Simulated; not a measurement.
# Timings for Si8F8: PBE and PBE0

Si8F8 has 16 atoms, and is taken here with a charge of −1 and with spin multiplicity 2. A run at the PBE0-D4/def2-SVP level (256 basis functions) took 26 s, on 4 threads of an Intel Xeon Platinum 8259CL (Cascade Lake). Every run below took under a minute.

Neighbour distances: Si–Si 2.30 to 2.49 Å, Si–F 1.62 to 1.63 Å. Single points, computed with an electronic-structure code. Settings: def2-SVP (256 functions); unrestricted; no search from other starts. Hardware for each run: 4 threads of an Intel Xeon Platinum 8259CL (Cascade Lake).

| Method | Energy (hartree) | Wall time | Notes |
| --- | --- | --- | --- |
| PBE-D4 | −3111.96435 | 11 s | started from an earlier run |
| PBE0-D4 | −3112.14768 | 26 s |  |

No cost ratio is given, since the runs differ in settings. The highest filled level lies above zero in at least one run, where the extra charge is then held only by the finite basis.

The PBE0-D4 run was launched with `dft run in.yaml --threads 4 --pin off --events-out ev --progress --plain --max-ram 6963MiB`.

Times are wall-clock times, each measured once on a host shared with other jobs, which makes it rough. The program was a development build of December 2026, and later builds may differ in speed. The results hold for the settings shown, and need not be converged.
